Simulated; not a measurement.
The cost of calculations on LiSi15C15

The system is a supercell of composition LiSi15C15 with a charge of −1 per cell. A run at the HSE06 level (31 atoms, 1×1×1 shifted k mesh) finished in 15 s, on one NVIDIA H100 GPU and 2 threads of an AMD EPYC 7R13 (Zen 3), building on an earlier run.

Cell: 31 atoms, edges of 6.188, 6.188 and 10.129 Å, angles of 90°, 90° and 120°, 10.84 Å³ per atom. Single points with forces, run with an electronic-structure code. Settings: a 1×1×1 shifted k mesh; no spin polarisation. Each run used one NVIDIA H100 GPU and 2 threads of an AMD EPYC 7R13 (Zen 3).

Method  Basis        Gap (eV)  Largest force (eV/Å)  Wall time  Notes
LDA     PAW, 420 eV  1.86      0.208                 33 s
PBE     PAW, 550 eV  1.89      0.022                 28 s
r²SCAN  PAW, 500 eV  2.12      0.196                 26 s
HSE06   PAW, 420 eV  –         0.208                 15 s       started from an earlier run; also populations and analysis of states

No ratio to PBE is drawn for r²SCAN or HSE06, since the runs differ in settings. At one k point in this cell, the results of HSE06 may be off.

Each time is the wall time of a single run on a host shared with other jobs, which makes it rough. Other jobs may have used the GPU too. The program was a development build of December 2026, and later builds may differ in speed. Gaps lie between the cell's highest filled and lowest empty level on the k mesh. The 1×1×1 mesh is coarse, and a denser one would cost more. Results belong to these settings; their convergence is not shown here.
